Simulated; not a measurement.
# Timings for C5H10O: PBE, CCSD(T) and more

C5H10O has 16 atoms, and is taken here with a charge of +1 and with spin multiplicity 2. A run at the CCSD(T)/def2-TZVPP level (326 basis functions) took 67 s, on one NVIDIA H100 GPU and 2 threads of an AMD EPYC 7R13 (Zen 3). Every run below took under five minutes.

Neighbour distances: C–O 1.37 Å, C–C 1.34 to 1.50 Å, O–H 0.96 Å, C–H 1.09 to 1.10 Å. Single points, computed with an electronic-structure code. Settings: unrestricted. Each run used one NVIDIA H100 GPU and 2 threads of an AMD EPYC 7R13 (Zen 3).

| Method | Basis | Energy (hartree) | Correlation energy (hartree) | Wall time | Notes |
| --- | --- | --- | --- | --- | --- |
| PBE-D4 | def2-TZVPP (326 functions) | −271.23832 | – | 9.0 s |  |
| r²SCAN-D4 | def2-TZVPP (326 functions) | −271.42602 | – | 13 s |  |
| B3LYP-D4 | def2-TZVPP (326 functions) | −271.60386 | – | 8.0 s |  |
| PBE0-D4 | def2-TZVPP (326 functions) | −271.26444 | – | 9.5 s |  |
| ωB97M-V | def2-TZVPP (326 functions) | −271.44421 | – | 17 s |  |
| B2PLYP | def2-TZVPP (326 functions) | −271.33711 | – | 15 s | 6 frozen orbitals |
| MP2 | def2-QZVPP (642 functions) | −270.98475 | −1.11542 | 12 s | 6 frozen orbitals |
| CCSD(T) | def2-TZVPP (326 functions) | −271.00355 | −1.14671 | 67 s | 6 frozen orbitals |

No ratio to PBE-D4/def2-TZVPP is drawn for the higher levels, because of different settings or searches for a lower state.

The CCSD(T)/def2-TZVPP run was launched with `dft run in.yaml --threads 2 --pin off --events-out ev --progress --plain --max-ram 32768MiB --backend cuda --devices 0, --max-vram 18GiB`.

Each time is the wall time of a single run on a host shared with other jobs, which makes it rough. Other jobs may have used the GPU too. The program was a development build of December 2026, and later builds may differ in speed. Unless noted, its times include a search for a lower state from other starts. The results hold for the settings shown, and need not be converged.
